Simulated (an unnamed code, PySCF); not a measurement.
# C4H5Br at 3 levels of theory: results, times and hardware

C4H5Br (SMILES CC1C=C1Br) has 10 atoms, and is taken here as neutral and with spin multiplicity 1.

Neighbour distances: C–Br 1.85 Å, C–C 1.30 to 1.52 Å, C–H 1.06 to 1.09 Å. Single points, computed with the unnamed code. Each one ran with 2 threads of an Intel Xeon at 2.7 GHz.
- r²SCAN-D4 (def2-SVP, 113 functions; no search from other starts): 2.2 s; energy −2728.96439 hartree
- HF (STO-3G, 43 functions): 0.43 s; energy −2697.08551 hartree

No cost ratio is given, since the runs differ in settings.

Another geometry was used too. Neighbour distances: C–Br 1.80 Å, C–C 1.30 to 1.57 Å, C–H 1.03 to 1.11 Å. The geometry need not be a minimum. TDDFT calculation with polarisability, computed with PySCF 2.14.0 (with in-house routines). Settings: def2-SVPD (161 functions); density fitting; PBE0 (5 singlets). Result: lowest singlet excitation 5.40 eV, HOMO–LUMO gap 6.66 eV.

The r²SCAN-D4/def2-SVP run was launched with `dft run input.yaml --threads 2 --pin off --max-ram 4350MiB --events-out events.jsonl --progress --plain --runs-dir runs`.

Times are wall-clock times, each measured once on a host shared with other jobs, which makes it rough. The unnamed code was a development build of December 2026, and later builds may differ in speed. Unless noted, its times include a search for a lower state from other starts. The results hold for the settings shown, and need not be converged.
